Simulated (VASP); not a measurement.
# How long does r²SCAN take for K2LiMoCl6?

The system is a crystal of composition K2LiMoCl6. A run at the r²SCAN level (10 atoms, 4×4×4 k mesh) needed 15 min in VASP, with 1 MPI rank on an Intel Xeon Platinum 8259CL (Cascade Lake).

Cell: 10 atoms, space group Fm-3m, edges of 7.120 Å, angles of 60°, 25.53 Å³ per atom. Single points with forces and stress, computed with VASP 6.6.1. Settings: plane waves to 520 eV with PAW (Cl, K_sv, Li_sv, Mo_sv); no spin polarisation.
- PBEsol+U (3×3×3 mesh; U = 4.5 eV on Mo; also fields on a grid): 79 s with 1 MPI rank on an Intel Xeon Platinum 8375C (Ice Lake); no gap, largest force 0.208 eV/Å
- r²SCAN (4×4×4 mesh): 15 min with 1 MPI rank on an Intel Xeon Platinum 8259CL (Cascade Lake); no gap, largest force 0.254 eV/Å

No cost ratio is given, since the runs differ in hardware and settings. The time of r²SCAN includes a first step with PBE, which took 2.6 min.

Each step of the r²SCAN run was launched with `mpirun -np 1 vasp_std > vasp.out`.

Times are wall-clock times, each measured once on a host shared with other jobs, which makes it rough. The results hold for the settings shown, and need not be converged.
